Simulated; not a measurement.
# How long does CCSD(T) take for NbNH3SOF?

NbNH3SOF (SMILES [NH2][Nb]([OH])([F])=[S]) has 8 atoms, and is taken here as neutral and with spin multiplicity 1. A run at the CCSD(T)/def2-TZVPP level (233 basis functions) needed 64 s, on 4 threads of an Intel Xeon 6975P-C (Granite Rapids). Every run below took under five minutes.

Neighbour distances include: Nb–S 2.14 Å, Nb–F 1.87 Å, Nb–O 1.88 Å, Nb–N 1.95 Å. Single points, run with an electronic-structure code. Settings: core potential. Each run used 4 threads of an Intel Xeon 6975P-C (Granite Rapids).

| Method | Basis | Energy (hartree) | Correlation energy (hartree) | HOMO–LUMO gap (eV) | Dipole (D) | Wall time | Notes |
| --- | --- | --- | --- | --- | --- | --- | --- |
| LDA | def2-TZVPP (233 functions) | −684.06275 | – | 3.81 | – | 0.80 s |  |
| BLYP-D4 | def2-TZVPP (233 functions) | −687.11955 | – | 3.78 | – | 1.8 s |  |
| B97M-V | def2-TZVPP (233 functions) | −686.99091 | – | 4.29 | – | 5.5 s |  |
| r²SCAN-D4 | def2-TZVPP (233 functions) | −687.05851 | – | 4.19 | 3.25 | 3.6 s | also forces |
| HSE06-D4 | def2-TZVPP (233 functions) | −686.74282 | – | 5.01 | – | 2.4 s |  |
| LC-ωPBE | def2-TZVPP (233 functions) | −686.89748 | – | 10.56 | – | 2.0 s |  |
| PBE0-D4 | def2-TZVPP (233 functions) | −686.76109 | – | 5.79 | – | 2.2 s |  |
| B2PLYP | def2-TZVPP (233 functions) | −686.80189 | – | – | – | 4.2 s | 8 frozen orbitals |
| MP2 | def2-QZVPP (412 functions) | −686.22314 | −1.47703 | – | – | 14 s | 8 frozen orbitals |
| RPA@PBE | def2-TZVPP (233 functions) | −686.65316 | −2.02085 | – | – | 6.5 s | 8 frozen orbitals |
| CCSD(T) | def2-TZVPP (233 functions) | −686.12933 | −1.40933 | – | – | 64 s | 8 frozen orbitals |

With matching settings and hardware, B2PLYP/def2-TZVPP took about 2.3 times as long as BLYP-D4/def2-TZVPP, RPA@PBE/def2-TZVPP about 3.6 times and CCSD(T)/def2-TZVPP about 35 times. No ratio to BLYP-D4/def2-TZVPP is drawn for r²SCAN-D4/def2-TZVPP or MP2/def2-QZVPP, since the runs differ in settings.

The CCSD(T)/def2-TZVPP run was launched with `dft run in.yaml --threads 4 --pin off --events-out ev --progress --plain --max-ram 10444MiB`.

Each time is the wall time of a single run on a host shared with other jobs, which makes it rough. The times of the program are those of a development build of December 2026. Unless noted, its times include a search for a lower state from other starts. The results hold for the settings shown, and need not be converged.
